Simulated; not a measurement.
# MnF2 at 4 levels of theory: results, times and hardware

MnF2 has 3 atoms, and is taken here with a charge of +1 and with spin multiplicity 5, which need not be its ground state. A run at the CCSD(T)/def2-TZVPP level (126 basis functions) needed 8.0 s, on 4 threads of an Arm Neoverse V2, building on an earlier run. Every run below took under ten seconds.

Neighbour distances: Mn–F 1.79 Å. Single points, computed with an electronic-structure code. Settings: unrestricted. Each one ran with 4 threads of an Arm Neoverse V2.

| Method | Basis | Energy (hartree) | Correlation energy (hartree) | Wall time | Notes |
| --- | --- | --- | --- | --- | --- |
| PBE-D4 | def2-TZVP (107 functions) | −1350.06789 | – | 0.80 s | no search from other starts; started from an earlier run |
| r²SCAN-D4 | def2-TZVP (107 functions) | −1350.38481 | – | 1.6 s | no search from other starts; started from an earlier run |
| PBE0-D4 | def2-TZVP (107 functions) | −1350.06317 | – | 1.8 s |  |
| CCSD(T) | def2-TZVPP (126 functions) | −1349.48697 | −1.00309 | 8.0 s | 7 frozen orbitals; no search from other starts; started from an earlier run |

No ratio to PBE-D4/def2-TZVP is drawn for r²SCAN-D4/def2-TZVP, PBE0-D4/def2-TZVP or CCSD(T)/def2-TZVPP, because of different settings or a start from an earlier run.

The CCSD(T)/def2-TZVPP run was launched with `dft run in.yaml --threads 4 --pin off --events-out ev --progress --plain --max-ram 3916MiB`.

Times are wall-clock times, each measured once on a shared host, where other jobs can slow it. The times of the program are those of a development build of December 2026. Unless noted, its times include a search for a lower state from other starts. The results hold for the settings shown, and need not be converged.
